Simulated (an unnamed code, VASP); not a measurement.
How long does r²SCAN take for ZrC2?

The system is a crystal of composition ZrC2. A relaxation of cell and atoms at the r²SCAN level (3 atoms, 11×11×9 k mesh) took 43 s in the unnamed code, on 2 threads of an Arm Neoverse N1, building on an earlier run.

Starting cell: 3 atoms, space group P6/mmm, edges of 3.064, 3.064 and 3.396 Å, angles of 90°, 90° and 120°, 9.21 Å³ per atom. Relaxation of cell and atoms, computed with the unnamed code. Further output: DOS, Bader charges, populations and fields on a grid. Settings: plane waves to 500 eV with PAW; an 11×11×9 k mesh; no spin polarisation; started from an earlier run. r²SCAN took 43 s on 2 threads of an Arm Neoverse N1. Result: relaxed volume 9.82 Å³/atom, no gap.

Starting cell: 3 atoms, space group Cmmm, edges of 3.727, 3.727 and 3.111 Å, angles of 90°, 90° and 137.2°, 9.79 Å³ per atom. Relaxation of cell and atoms, computed with VASP 6.6.1. Settings: plane waves to 600 eV with PAW (C, Zr_sv); an 18×18×14 k mesh; no spin polarisation; PBE. Result: relaxed volume 9.80 Å³/atom, no gap.

The r²SCAN run was launched with:
    dft run input.yaml --threads 2 --pin off --max-ram 2560MiB --backend cpu --events-out ev --progress --plain --runs-dir out

Times are wall-clock times, each measured once on a shared host, where other jobs can slow it. The unnamed code was a development build of December 2026, and later builds may differ in speed. Results belong to these settings; their convergence is not shown here.
